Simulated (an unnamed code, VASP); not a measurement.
# InSe: results and run times by method

The system is a crystal of composition InSe. A run at the G₀W₀@HSE06 level (4 atoms, 4×4×4 k mesh) finished in 4.9 min in the unnamed code, on one NVIDIA H100 GPU and 2 threads of an AMD EPYC 7R13 (Zen 3).

Cell: 4 atoms, space group R3m, edges of 8.725 Å, angles of 26.6°, 29.44 Å³ per atom. Single points, computed with the unnamed code. Settings: no spin polarisation.

| Method | Basis | k mesh | Gap (eV) | Pressure (GPa) | Largest force (eV/Å) | Wall time | Hardware | Notes |
| --- | --- | --- | --- | --- | --- | --- | --- | --- |
| PBE | PAW, 420 eV | 8×8×8 | 0.40 | 2.4 | 0.195 | 24 s | 2 threads, Intel Xeon at 2.5 GHz (Skylake/Cascade Lake) | also forces, stress and bands on a path |
| r²SCAN | PAW, 500 eV | 8×8×8 | 0.82 | 0.8 | 0.030 | 51 s | 2 threads, Intel Xeon at 2.5 GHz (Skylake/Cascade Lake) | also forces, stress and bands on a path |
| HSE06 | PAW, 420 eV | 4×4×4 | 1.14 | 0.9 | 0.109 | 2.9 min | 1 × NVIDIA H100 + 2 threads, AMD EPYC 7R13 (Zen 3) | also forces, stress and bands on a path |
| PBE0 | PAW, 420 eV | 6×6×6 | 1.71 | 0.6 | 0.132 | 5.4 min | 4 threads, Intel Xeon 6975P-C (Granite Rapids) | also forces, stress, bands on a path and fields on a grid |
| G₀W₀@HSE06 | PAW, 420 eV | 4×4×4 | 1.49 | – | – | 4.9 min | 1 × NVIDIA H100 + 2 threads, AMD EPYC 7R13 (Zen 3) | 645 empty bands; screening to 180 eV; contour deformation |
| G₀W₀@PBE0 | PAW, 420 eV | 4×4×4 | 1.64 | – | – | 2.6 min | 1 × NVIDIA H100 + 2 threads, AMD EPYC 7R13 (Zen 3) | 645 empty bands; screening to 180 eV; contour deformation |
| G₀W₀@r²SCAN | PAW, 500 eV | 4×4×4 | 1.32 | – | – | 4.2 min | 1 × NVIDIA H100 + 2 threads, AMD EPYC 7R13 (Zen 3) | 1253 empty bands; screening to 260 eV; contour deformation |

No ratio to PBE is drawn for the higher levels, since the runs differ in hardware or settings. The 1.49 eV of G₀W₀@HSE06 is a quasiparticle gap; its starting point has 1.14 eV.

Starting cell: 4 atoms, space group R3m, edges of 8.750 Å, angles of 26.4°, 29.24 Å³ per atom. Relaxations of cell and atoms, run with the unnamed code. Settings: no spin polarisation.

| Method | Basis | k mesh | Relaxed volume (Å³/atom) | Gap (eV) | Wall time | Hardware | Notes |
| --- | --- | --- | --- | --- | --- | --- | --- |
| PBE | PAW, 420 eV | 8×8×8 | 33.45 | 0.74 | 2.6 min | 2 threads, Intel Xeon at 2.5 GHz (Skylake/Cascade Lake) |  |
| r²SCAN | PAW, 500 eV | 8×8×8 | 30.74 | 0.92 | 2.8 min | 2 threads, Intel Xeon Platinum 8259CL (Cascade Lake) |  |
| PBE0 | PAW, 420 eV | 4×4×4 | 32.22 | 2.09 | 12 min | 2 threads, Arm Neoverse V2 | also fields on a grid |

No ratio to PBE is drawn for r²SCAN or PBE0, since the runs differ in hardware and settings.

Cell: 4 atoms, space group R3m, edges of 8.750 Å, angles of 26.4°, 29.24 Å³ per atom. Single points, run with VASP 6.6.1. Settings: no spin polarisation.

| Method | Basis | k mesh | Gap (eV) | Pressure (GPa) | Largest force (eV/Å) | Hardware | Notes |
| --- | --- | --- | --- | --- | --- | --- | --- |
| PBE-D3(BJ) | PAW (In_d, Se), 520 eV | 6×6×6 | 0.43 | 1.0 | 0.385 | 1 MPI rank, Intel Xeon Platinum 8375C (Ice Lake) | also forces and stress |
| r²SCAN | PAW (In_d, Se), 550 eV | 6×6×6 | 0.86 | 1.1 | 0.250 | 1 MPI rank, Intel Xeon | also forces and stress |
| PBE0 | PAW (In_d, Se), 400 eV | 2×2×2 | 1.82 | 2.8 | 0.382 | 1 MPI rank, AMD EPYC 9R14 (Zen 4) | also forces and stress |
| r²SCANh | PAW (In_d, Se), 520 eV | 4×4×4 | 1.30 | 0.8 | 0.182 | 1 × NVIDIA H100 + 1 MPI rank, Intel Xeon Platinum 8481C (Sapphire Rapids) | also forces and stress |
| G₀W₀@PBEsol | PAW (In_d_GW, Se_GW), 500 eV | 3×3×3 | 1.92 | – | – | 1 MPI rank, Intel Xeon | 79 bands; screening to 80 eV; PRECFOCK = Fast |

The 1.92 eV of G₀W₀@PBEsol is a quasiparticle gap; its starting point has 1.45 eV.

Each step of the G₀W₀@PBEsol run was launched with `mpirun -np 1 vasp_std > vasp.out`.

Times are wall-clock times, each measured once on a host shared with other jobs, which makes it rough. Other jobs may have used the GPU too. The times of the unnamed code are those of a development build of December 2026. Gaps are read on the k mesh, which can miss the band edges. The 2×2×2 mesh is coarse, and a denser one would cost more. Results belong to these settings; their convergence is not shown here.
